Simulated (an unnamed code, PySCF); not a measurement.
# The cost of calculations on C3H3BrO

C3H3BrO (SMILES O=CC=CBr) has 8 atoms, and is taken here as neutral and with spin multiplicity 1. A run at the CCSD(T)/def2-SVP level (103 basis functions) took 17 s in the unnamed code, on 2 threads of an Intel Xeon at 2.7 GHz.

Neighbour distances: C–Br 1.89 Å, C–O 1.22 Å, C–C 1.35 to 1.48 Å, C–H 1.10 to 1.13 Å. Single points, run with the unnamed code. Each run used 2 threads of an Intel Xeon at 2.7 GHz.

| Method | Basis | Energy (hartree) | Correlation energy (hartree) | Wall time | Notes |
| --- | --- | --- | --- | --- | --- |
| MP2 | def2-TZVPP (214 functions) | −2763.64269 | −0.97945 | 8.4 s | 13 frozen orbitals |
| CCSD(T) | def2-SVP (103 functions) | −2762.98342 | −0.85802 | 17 s | 13 frozen orbitals |

No ratio is drawn from the two times, since the runs differ in settings.

Another geometry was used too. Neighbour distances: C–Br 1.87 Å, C–O 1.20 Å, C–C 1.34 to 1.47 Å, C–H 1.08 to 1.11 Å. Single point, run with PySCF 2.14.0. Settings: cc-pVDZ (98 functions); G₀W₀@TPSSh. Result: HOMO–LUMO gap 9.07 eV.

The GW gap is that between quasiparticle levels.

Another geometry was used too. Neighbour distances: C–Br 1.88 Å, C–O 1.20 Å, C–C 1.33 to 1.46 Å, C–H 1.08 to 1.11 Å. TDDFT calculation with polarisability and fields on a grid, run with PySCF 2.14.0 (with in-house routines). Settings: def2-SVPD (148 functions); density fitting; PBE0 (6 singlets and 2 triplets). Result: lowest singlet excitation 3.41 eV, HOMO–LUMO gap 5.35 eV.

Another geometry was used too. Neighbour distances: C–Br 1.87 Å, C–O 1.20 Å, C–C 1.33 to 1.46 Å, C–H 1.08 to 1.11 Å. Single point, computed with the unnamed code. Settings: def2-SVP (103 functions); no search from other starts. r²SCAN-D4 took 1.9 s on 2 threads of an Arm Neoverse V1. Result: energy −2764.89678 hartree, HOMO–LUMO gap 3.38 eV.

The CCSD(T)/def2-SVP run was launched with `dft run input.yaml --threads 2 --pin off --max-ram 4350MiB --events-out events.jsonl --progress --plain --runs-dir runs`.

Times are wall-clock times, each measured once on a host shared with other jobs, which makes it rough. The unnamed code was a development build of December 2026, and later builds may differ in speed. Unless noted, its times include a search for a lower state from other starts. The results hold for the settings shown, and need not be converged.
